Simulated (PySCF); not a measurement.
# How long does B3LYP take for B2SiNH7O?

B2SiNH7O (SMILES BNBO[SiH3]) has 12 atoms, and is taken here as neutral and with spin multiplicity 1. An NMR calculation at the B3LYP/pcSseg-2 level (285 basis functions) took 39 s in PySCF, on 1 thread of an Arm Neoverse V1.

Neighbour distances include: Si–O 1.67 Å, B–O 1.36 Å, B–N 1.41 to 1.43 Å, Si–H 1.49 Å. NMR calculations, computed with PySCF 2.14.0 (with in-house routines). Settings: pcSseg-2 (285 functions); density fitting. Each one ran with 1 thread of an Arm Neoverse V1.
- BLYP: 52 s; mean H shielding 26.03 ppm, HOMO–LUMO gap 5.87 eV
- PBE: 47 s; mean H shielding 25.69 ppm, HOMO–LUMO gap 5.81 eV
- B3LYP: 39 s; mean H shielding 26.15 ppm, HOMO–LUMO gap 7.71 eV
- PBE0: 45 s; mean H shielding 25.92 ppm, HOMO–LUMO gap 8.18 eV
- WP04: 42 s; mean H shielding 26.96 ppm, HOMO–LUMO gap 7.41 eV

At the same numerical settings on the same kind of machine, PBE0 took about as long as PBE.

Each time is the wall time of a single run on a shared host, where other jobs can slow it. Results belong to these settings; their convergence is not shown here.
